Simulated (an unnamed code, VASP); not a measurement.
# The cost of calculations on ZnB2

The system is a crystal of composition ZnB2. A relaxation of cell and atoms at the r²SCAN level (3 atoms, 18×18×12 k mesh) finished in 17 s in the unnamed code, on 1 thread of an AMD EPYC 9R45 (Zen 5).

Starting cell: 3 atoms, space group P6/mmm, edges of 3.036, 3.036 and 3.405 Å, angles of 90°, 90° and 120°, 9.06 Å³ per atom. Relaxation of cell and atoms, computed with the unnamed code. Further output: fields on a grid. Settings: plane waves to 500 eV with PAW; an 18×18×12 k mesh; no spin polarisation. r²SCAN took 17 s on 1 thread of an AMD EPYC 9R45 (Zen 5). Result: relaxed volume 9.07 Å³/atom, no gap.

Starting cell: 3 atoms, space group P6/mmm, edges of 3.031, 3.031 and 3.366 Å, angles of 90°, 90° and 120°, 8.93 Å³ per atom. Relaxation of cell and atoms, computed with VASP 6.6.1. Settings: plane waves to 500 eV with PAW (B, Zn); an 18×18×12 k mesh; no spin polarisation; PBEsol with 1 MPI rank on an Intel Xeon Platinum 8488C (Sapphire Rapids). Result: relaxed volume 8.96 Å³/atom, no gap.

The r²SCAN run was launched with `dft run input.yaml --threads 1 --pin off --max-ram 2560MiB --backend cpu --events-out ev --progress --plain --runs-dir out`.

Each time is the wall time of a single run on a shared host, where other jobs can slow it. The times of the unnamed code are those of a development build of December 2026. The results hold for the settings shown, and need not be converged.
